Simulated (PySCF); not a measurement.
# How long does PBE0 take for C6H9NO?

C6H9NO (SMILES C=CC(=O)N(C)C=C) has 17 atoms, and is taken here as neutral and with spin multiplicity 1. An NMR calculation at the PBE0/pcSseg-1 level (181 basis functions) needed 21 s in PySCF, on 1 thread of an Arm Neoverse V2.

Neighbour distances: C–O 1.22 Å, C–N 1.37 to 1.45 Å, C–C 1.32 to 1.49 Å, C–H 1.07 to 1.09 Å. NMR calculations, computed with PySCF 2.14.0 (with in-house routines). Settings: density fitting. Each run used 1 thread of an Arm Neoverse V2.
- BP86 (6-311G**, 198 functions; continuum solvent, acetone): 19 s; mean C shielding 70.7 ppm, mean H shielding 26.90 ppm, HOMO–LUMO gap 3.43 eV
- PBE0 (pcSseg-1, 181 functions; also field gradients): 21 s; mean C shielding 68.3 ppm, mean H shielding 26.68 ppm, HOMO–LUMO gap 5.46 eV

No ratio is drawn from the two times, since the runs differ in settings.

Each time is the wall time of a single run on a host shared with other jobs, which makes it rough. Results belong to these settings; their convergence is not shown here.
